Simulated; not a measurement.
# Timings for BaHg: PBE and r²SCAN

The system is a crystal of composition BaHg. A relaxation of cell and atoms at the r²SCAN level (2 atoms, 14×14×12 k mesh) took 3.3 min, on 1 thread of a virtual AMD Turin (Zen 5). Every run below took under five minutes.

Starting cell: 2 atoms, space group P4/mmm, edges of 3.849, 3.849 and 5.045 Å, angles of 90°, 37.36 Å³ per atom. Relaxations of cell and atoms, run with an electronic-structure code. Settings: a 14×14×12 k mesh; no spin polarisation.
- PBE (plane waves to 420 eV with PAW): 4.3 min on 1 thread of an Arm Neoverse V1; relaxed volume 37.10 Å³/atom, no gap
- r²SCAN (plane waves to 500 eV with PAW; also fields on a grid): 3.3 min on 1 thread of a virtual AMD Turin (Zen 5); relaxed volume 36.01 Å³/atom, no gap

No cost ratio is given, since the runs differ in hardware and settings.

The r²SCAN run was launched with `dft run input.yaml --threads 1 --pin off --max-ram 3072MiB --backend cpu --events-out ev --progress --plain --runs-dir out`.

Each time is the wall time of a single run on a host shared with other jobs, which makes it rough. The program was a development build of December 2026, and later builds may differ in speed. Results belong to these settings; their convergence is not shown here.
